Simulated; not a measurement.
# The cost of calculations on CH3FS2Si

CH3FS2Si (SMILES F[SiH]1SC1S) has 8 atoms, and is taken here as neutral and with spin multiplicity 1. A run at the CCSD(T)/def2-TZVPP level (230 basis functions) needed 86 s, on 4 threads of an Arm Neoverse V2. Every run below took under five minutes.

Neighbour distances include: Si–S 2.06 Å, Si–F 1.59 Å, C–S 1.77 to 1.92 Å, Si–C 1.83 Å. Single points, computed with an electronic-structure code. Each run used 4 threads of an Arm Neoverse V2.

| Method | Basis | Energy (hartree) | Correlation energy (hartree) | HOMO–LUMO gap (eV) | Dipole (D) | Wall time | Notes |
| --- | --- | --- | --- | --- | --- | --- | --- |
| LDA | def2-TZVPP (230 functions) | −1220.90082 | – | 4.20 | – | 1.1 s |  |
| revPBE-D4 | def2-TZVPP (230 functions) | −1225.56262 | – | 4.28 | – | 1.8 s |  |
| B97M-V | def2-TZVPP (230 functions) | −1225.48067 | – | 4.76 | – | 8.0 s |  |
| r²SCAN-D4 | def2-TZVPP (230 functions) | −1225.65029 | – | 4.69 | 1.70 | 4.8 s | also forces |
| HSE06-D4 | def2-TZVPP (230 functions) | −1225.22872 | – | 5.56 | – | 3.1 s |  |
| PBE0-D4 | def2-TZVPP (230 functions) | −1225.25644 | – | 6.33 | – | 2.8 s |  |
| r²SCANh-D4 | def2-TZVPP (230 functions) | −1225.63710 | – | 5.46 | – | 5.0 s |  |
| PBE-QIDH | def2-TZVPP (230 functions) | −1224.97501 | – | – | – | 4.7 s | 17 frozen orbitals |
| MP2 | def2-QZVPP (414 functions) | −1224.19339 | −0.95552 | – | – | 15 s | 17 frozen orbitals |
| RPA@PBE | def2-TZVPP (230 functions) | −1224.55834 | −1.42705 | – | – | 3.9 s | 17 frozen orbitals |
| CCSD(T) | def2-TZVPP (230 functions) | −1224.16135 | −0.96160 | – | – | 86 s | 17 frozen orbitals |

With matching settings and hardware, PBE-QIDH/def2-TZVPP took about 4.1 times as long as LDA/def2-TZVPP, RPA@PBE/def2-TZVPP about 3.4 times and CCSD(T)/def2-TZVPP about 74 times. No ratio to LDA/def2-TZVPP is drawn for r²SCAN-D4/def2-TZVPP or MP2/def2-QZVPP, since the runs differ in settings.

The CCSD(T)/def2-TZVPP run was launched with `dft run in.yaml --threads 4 --pin off --events-out ev --progress --plain --max-ram 10444MiB`.

Times are wall-clock times, each measured once on a shared host, where other jobs can slow it. The program was a development build of December 2026, and later builds may differ in speed. Unless noted, its times include a search for a lower state from other starts. Results belong to these settings; their convergence is not shown here.
